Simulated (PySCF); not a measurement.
# The cost of calculations on C2H12GeOSi2

C2H12GeOSi2 (SMILES CC([SiH3])[SiH2][O][GeH3]) has 18 atoms, and is taken here as neutral and with spin multiplicity 1. An NMR calculation at the PBE0/pcSseg-1 level (200 basis functions) took 64 s in PySCF, on 1 thread of an Arm Neoverse V1.

Neighbour distances include: Ge–O 1.78 Å, Si–O 1.66 Å, Si–C 1.88 to 1.89 Å, C–C 1.54 Å. NMR calculations, run with PySCF 2.14.0 (with in-house routines). Settings: pcSseg-1 (200 functions); density fitting. Each run used 1 thread of an Arm Neoverse V1.

| Method | Mean C shielding (ppm) | Mean H shielding (ppm) | HOMO–LUMO gap (eV) | Wall time | Notes |
| --- | --- | --- | --- | --- | --- |
| B97-2 | 174.7 | 28.00 | 7.72 | 37 s |  |
| PBE0 | 175.7 | 27.83 | 7.93 | 64 s | also field gradients and fields on a grid |

No ratio is drawn from the two times, since the runs differ in settings.

Times are wall-clock times, each measured once on a shared host, where other jobs can slow it. Results belong to these settings; their convergence is not shown here.
